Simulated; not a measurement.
C3H7Al: results and run times by method

C3H7Al has 11 atoms, and is taken here as neutral and with spin multiplicity 1. A run at the CCSD(T)/def2-TZVPP level (233 basis functions) needed 6.2 min, on 2 threads of an Arm Neoverse V2. Every run below took under ten minutes.

Neighbour distances: Al–C 1.96 to 2.39 Å, C–C 1.56 Å, Al–H 1.59 Å, C–H 1.09 to 1.10 Å. Single points, run with an electronic-structure code. Each one ran with 2 threads of an Arm Neoverse V2.

Method     Basis                       Energy (hartree)  Correlation energy (hartree)  HOMO–LUMO gap (eV)  Dipole (D)  Wall time  Notes
LDA        def2-TZVPP (233 functions)  −358.78925        –                             3.89                –           1.6 s
revPBE-D4  def2-TZVPP (233 functions)  −360.90819        –                             4.09                –           3.0 s
B97M-V     def2-TZVPP (233 functions)  −360.92309        –                             4.46                –           14 s
r²SCAN-D4  def2-TZVPP (233 functions)  −360.87123        –                             4.56                0.06        7.0 s      also forces
BHLYP-D4   def2-TZVPP (233 functions)  −360.90506        –                             7.81                –           3.6 s
HSE06-D4   def2-TZVPP (233 functions)  −360.70318        –                             5.20                –           4.0 s
PBE0-D4    def2-TZVPP (233 functions)  −360.71732        –                             5.97                –           3.6 s
PBE-QIDH   def2-TZVPP (233 functions)  −360.60565        –                             –                   –           7.0 s      8 frozen orbitals
MP2        def2-QZVPP (451 functions)  −360.25235        −0.63565                      –                   –           27 s       8 frozen orbitals
RPA@PBE    def2-TZVPP (233 functions)  −360.59279        −1.02899                      –                   –           7.5 s      8 frozen orbitals
CCSD(T)    def2-TZVPP (233 functions)  −360.26981        −0.66554                      –                   –           6.2 min    8 frozen orbitals

At the same numerical settings on the same kind of machine, PBE-QIDH/def2-TZVPP took about 4.4 times as long as LDA/def2-TZVPP, RPA@PBE/def2-TZVPP about 4.7 times and CCSD(T)/def2-TZVPP about 230 times. No ratio to LDA/def2-TZVPP is drawn for r²SCAN-D4/def2-TZVPP or MP2/def2-QZVPP, since the runs differ in settings.

The CCSD(T)/def2-TZVPP run was launched with:
    dft run in.yaml --threads 2 --pin off --events-out ev --progress --plain --max-ram 4352MiB

Each time is the wall time of a single run on a shared host, where other jobs can slow it. The program was a development build of December 2026, and later builds may differ in speed. Unless noted, its times include a search for a lower state from other starts. Results belong to these settings; their convergence is not shown here.
